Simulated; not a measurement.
# Rb2MnS2 at 2 levels of theory: results, times and hardware

The system is a crystal of composition Rb2MnS2. A run at the r²SCAN level (5 atoms, 6×6×4 k mesh) took 1.8 min, on 1 thread of an Arm Neoverse V1.

Cell: 5 atoms, space group P4/mmm, edges of 4.994, 4.994 and 9.589 Å, angles of 90°, 47.83 Å³ per atom. Single points with forces, stress and populations, computed with an electronic-structure code. Settings: a 6×6×4 k mesh; spin-polarised. Hardware for each run: 1 thread of an Arm Neoverse V1.

| Method | Basis | Gap (eV) | Pressure (GPa) | Largest force (eV/Å) | Net moment (μB) | Wall time | Notes |
| --- | --- | --- | --- | --- | --- | --- | --- |
| PBE | PAW, 420 eV | none | 0.0 | 0.001 | 4.59 | 2.7 min | also bands on a path, DOS, Bader charges and fields on a grid |
| r²SCAN | PAW, 500 eV | none | 0.0 | 0.014 | 4.54 | 1.8 min |  |

No ratio is drawn from the two times, since the runs differ in settings.

The r²SCAN run was launched with `dft run input.yaml --threads 1 --pin off --max-ram 2560MiB --backend cpu --events-out ev --progress --plain --runs-dir out`.

Each time is the wall time of a single run on a shared host, where other jobs can slow it. The times of the program are those of a development build of December 2026. With spin, its times can include a search for a lower state. Some runs may not have reached the lowest state. The results hold for the settings shown, and need not be converged.
